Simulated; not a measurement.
# The cost of calculations on GaPHS

GaPHS has 4 atoms, and is taken here as neutral and with spin multiplicity 4, which need not be its ground state. A run at the CCSD(T)/cc-pVDZ level (68 basis functions) needed 38 s, on 1 thread of an Arm Neoverse N1. Every run below took under five minutes.

Neighbour distances: Ga–S 2.02 Å, Ga–P 2.27 Å, P–H 1.43 Å. Single points, computed with an electronic-structure code. Settings: cc-pVDZ (68 functions); unrestricted. Each one ran with 1 thread of an Arm Neoverse N1.

| Method | Energy (hartree) | Correlation energy (hartree) | Dipole (D) | Wall time | Notes |
| --- | --- | --- | --- | --- | --- |
| LDA | −2659.16489 | – | – | 13 s |  |
| PBE | −2664.21801 | – | – | 48 s |  |
| r²SCAN | −2664.77722 | – | 0.26 | 71 s | also forces |
| HF | −2661.98379 | – | – | 25 s |  |
| B3LYP | −2664.92129 | – | – | 33 s |  |
| r²SCAN0 | −2664.74668 | – | – | 49 s |  |
| ωB97M-V | −2664.68953 | – | 0.69 | 1.9 min | also forces |
| B2PLYP | −2664.14680 | – | – | 31 s | 24 frozen orbitals |
| MP2 | −2662.24554 | −0.26175 | – | 26 s | 19 frozen orbitals |
| RPA@PBE | −2662.40769 | −0.46961 | – | 51 s | 24 frozen orbitals |
| CCSD(T) | −2662.30038 | −0.31660 | – | 38 s | 19 frozen orbitals |

No ratio to PBE is drawn for the higher levels, because of different settings or searches for a lower state. MP2 gives 83 % of the correlation energy of CCSD(T).

The CCSD(T) run was launched with `dft run in.yaml --threads 1 --pin off --events-out ev --progress --plain --max-ram 2393MiB`.

Times are wall-clock times, each measured once on a host shared with other jobs, which makes it rough. The times of the program are those of a development build of December 2026. Unless noted, its times include a search for a lower state from other starts. The results hold for the settings shown, and need not be converged.
